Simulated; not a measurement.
# Timings for CH2GeTeZn: PBE0, CCSD(T) and more

CH2GeTeZn (SMILES [CH2]1[Zn-]2[Te+]=[Ge]12) has 6 atoms, and is taken here as neutral and with spin multiplicity 1. A run at the CCSD(T)/def2-SVP level (113 basis functions) took 50 s, on 2 threads of an Intel Xeon at 2.5 GHz (Skylake/Cascade Lake). Every run below took under a minute.

Neighbour distances include: Ge–Te 2.60 Å, Zn–Te 2.52 Å, Zn–Ge 2.84 Å, Ge–C 2.04 Å. Single points, run with an electronic-structure code. Settings: core potential. Each run used 2 threads of an Intel Xeon at 2.5 GHz (Skylake/Cascade Lake).

| Method | Basis | Energy (hartree) | Correlation energy (hartree) | HOMO–LUMO gap (eV) | Dipole (D) | Wall time | Notes |
| --- | --- | --- | --- | --- | --- | --- | --- |
| PBE0 | def2-TZVPD (219 functions) | −4163.22929 | – | 3.62 | 2.14 | 23 s | also forces |
| MP2 | def2-TZVPP (221 functions) | −4160.93136 | −1.70062 | – | – | 28 s | 19 frozen orbitals |
| CCSD(T) | def2-SVP (113 functions) | −4159.52983 | −0.86004 | – | – | 50 s | 19 frozen orbitals |

No ratio to PBE0/def2-TZVPD is drawn for MP2/def2-TZVPP or CCSD(T)/def2-SVP, since the runs differ in settings.

The CCSD(T)/def2-SVP run was launched with `dft run input.yaml --threads 2 --pin off --max-ram 4350MiB --events-out events.jsonl --progress --plain --runs-dir runs`.

Times are wall-clock times, each measured once on a host shared with other jobs, which makes it rough. The times of the program are those of a development build of December 2026. Unless noted, its times include a search for a lower state from other starts. Results belong to these settings; their convergence is not shown here.
